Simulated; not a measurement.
What HF and r²SCAN cost for Ga2H4O2Cl2

Ga2H4O2Cl2 has 10 atoms, and is taken here as neutral and with spin multiplicity 1. A run at the r²SCAN-D4/def2-SVP level (148 basis functions) finished in 2.3 s, on 2 threads of a virtual AMD Turin (Zen 5).

Neighbour distances: Ga–Cl 2.09 to 2.36 Å, Ga–O 1.84 to 2.24 Å, Ga–H 1.53 Å, O–H 0.95 to 1.01 Å. Single points, run with an electronic-structure code. Each run used 2 threads of a virtual AMD Turin (Zen 5).

Method     Basis                     Energy (hartree)  HOMO–LUMO gap (eV)  Wall time  Notes
r²SCAN-D4  def2-SVP (148 functions)  −4922.10527       4.25                2.3 s      no search from other starts
HF         STO-3G (68 functions)     −4861.06382       –                   2.6 s

No ratio is drawn from the two times, since the runs differ in settings.

The r²SCAN-D4/def2-SVP run was launched with:
    dft run input.yaml --threads 2 --pin off --max-ram 6090MiB --events-out events.jsonl --progress --plain --runs-dir runs

Times are wall-clock times, each measured once on a shared host, where other jobs can slow it. The program was a development build of December 2026, and later builds may differ in speed. Unless noted, its times include a search for a lower state from other starts. The results hold for the settings shown, and need not be converged.
